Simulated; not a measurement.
# HgZn3: results and run times by method

The system is a crystal of composition HgZn3. A relaxation of cell and atoms at the r²SCAN level (4 atoms, 6×6×4 k mesh) needed 69 s, on 1 thread of an Arm Neoverse V2. Every run below took under five minutes.

Starting cell: 4 atoms, space group P6/mmm, edges of 4.259, 4.259 and 4.495 Å, angles of 90°, 90° and 120°, 17.66 Å³ per atom. Relaxations of cell and atoms, run with an electronic-structure code. Settings: a 6×6×4 k mesh; no spin polarisation.

| Method | Basis | Relaxed volume (Å³/atom) | Gap (eV) | Wall time | Hardware |
| --- | --- | --- | --- | --- | --- |
| PBE | PAW, 420 eV | 26.19 | none | 54 s | 1 thread, Intel Xeon at 2.7 GHz |
| r²SCAN | PAW, 500 eV | 23.57 | none | 69 s | 1 thread, Arm Neoverse V2 |

No ratio is drawn from the two times, since the runs differ in hardware and settings.

The r²SCAN run was launched with `dft run input.yaml --threads 1 --pin off --max-ram 3072MiB --backend cpu --events-out ev --progress --plain --runs-dir out`.

Each time is the wall time of a single run on a shared host, where other jobs can slow it. The times of the program are those of a development build of December 2026. Results belong to these settings; their convergence is not shown here.
